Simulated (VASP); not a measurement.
# How long does r²SCAN take for Mn2N?

The system is a crystal of composition Mn2N. A run at the r²SCAN+U level (3 atoms, 11×11×6 k mesh) finished in 7.9 min in VASP, with 1 MPI rank on an Intel Xeon Platinum 8488C (Sapphire Rapids).

Cell: 3 atoms, space group P-3m1, edges of 2.824, 2.824 and 4.402 Å, angles of 90°, 90° and 120°, 10.14 Å³ per atom. Single points with forces, stress and populations, run with VASP 6.6.1. Settings: spin-polarised.

| Method | Basis | k mesh | Gap (eV) | Pressure (GPa) | Largest force (eV/Å) | Net moment (μB) | Wall time | Hardware | Notes |
| --- | --- | --- | --- | --- | --- | --- | --- | --- | --- |
| LDA+U | PAW (Mn_pv, N), 600 eV | 13×13×8 | none | 19.7 | 0.673 | 6.93 | 2.2 min | 1 MPI rank, Intel Xeon Platinum 8559C (Emerald Rapids) | U = 4.5 eV on Mn; also fields on a grid |
| PBE | PAW (Mn_pv, N), 600 eV | 11×11×6 | none | −3.6 | 0.100 | 4.62 | 3.0 min | 1 MPI rank, Intel Xeon Platinum 8375C (Ice Lake) |  |
| r²SCAN+U | PAW (Mn, N), 500 eV | 11×11×6 | none | 55.1 | 1.045 | 0.00 | 7.9 min | 1 MPI rank, Intel Xeon Platinum 8488C (Sapphire Rapids) | U = 4.5 eV on Mn; also bands on a path |

No ratio to PBE is drawn for r²SCAN+U, since the runs differ in hardware and settings.

The r²SCAN+U run was launched with `mpirun -np 1 vasp_std > vasp.out`.

Times are wall-clock times, each measured once on a shared host, where other jobs can slow it. The results hold for the settings shown, and need not be converged.
